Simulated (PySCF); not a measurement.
# The cost of calculations on C2H2N2Pt

C2H2N2Pt has 7 atoms, and is taken here as neutral and with spin multiplicity 1. A run at the B3LYP level (98 basis functions) needed 3.8 s in PySCF, on 2 threads of an Arm Neoverse V2, building on an earlier run. Every run below took under ten seconds.

Neighbour distances: Pt–N 1.90 Å, C–N 1.16 Å, C–H 1.08 Å. Single points with forces, computed with PySCF 2.14.0. Settings: Pt def2-SVP with ECP60, N def2-SVP, C def2-SVP, H def2-SVP (98 functions); density fitting; started from an earlier run. Hardware for each run: 2 threads of an Arm Neoverse V2.
- BLYP: 4.2 s; energy −306.05472 hartree, HOMO–LUMO gap 2.69 eV
- PBE: 4.0 s; energy −305.93703 hartree, HOMO–LUMO gap 2.68 eV
- B3LYP: 3.8 s; energy −306.14322 hartree, HOMO–LUMO gap 4.31 eV
- CAM-B3LYP: 5.1 s; energy −305.94720 hartree, HOMO–LUMO gap 6.87 eV

No ratio to PBE is drawn for B3LYP or CAM-B3LYP, because of a start from an earlier run.

The B3LYP run was launched with `OMP_NUM_THREADS=2 python run.py`.

Each time is the wall time of a single run on a shared host, where other jobs can slow it. The results hold for the settings shown, and need not be converged.
